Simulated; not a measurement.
# CrO3: results and run times by method

CrO3 has 4 atoms, and is taken here with a charge of −1 and with spin multiplicity 2. A run at the RPA@PBE/def2-TZVPD level (168 basis functions) finished in 3.1 s, on 4 threads of an Intel Xeon Platinum 8488C (Sapphire Rapids), building on an earlier run. Every run below took under ten seconds.

Neighbour distances: Cr–O 1.64 Å. Single points, run with an electronic-structure code. Settings: def2-TZVPD (168 functions); unrestricted; no search from other starts; started from an earlier run. Each one ran with 4 threads of an Intel Xeon Platinum 8488C (Sapphire Rapids).

| Method | Energy (hartree) | Correlation energy (hartree) | Wall time | Notes |
| --- | --- | --- | --- | --- |
| LDA | −1266.60887 | – | 0.85 s |  |
| PBE-D4 | −1269.98059 | – | 1.4 s |  |
| r²SCAN-D4 | −1270.27257 | – | 3.0 s | also forces |
| HF | −1267.93110 | – | 3.5 s |  |
| CAM-B3LYP-D4 | −1270.33186 | – | 3.9 s |  |
| HSE06-D4 | −1269.87928 | – | 2.7 s |  |
| PBE0-D4 | −1269.89615 | – | 2.6 s |  |
| MP2 | −1269.07745 | −1.14633 | 2.8 s | 8 frozen orbitals |
| RPA@PBE | −1269.67938 | −1.95245 | 3.1 s | 8 frozen orbitals |

No ratio to PBE-D4 is drawn for the higher levels, because of different settings or a start from an earlier run. ⟨S²⟩ of the unrestricted determinant reaches 2.59, against 0.75 for a pure spin state.

The RPA@PBE run was launched with `dft run in.yaml --threads 4 --pin off --events-out ev --progress --plain --max-ram 3916MiB`.

Each time is the wall time of a single run on a shared host, where other jobs can slow it. The times of the program are those of a development build of December 2026. The results hold for the settings shown, and need not be converged.
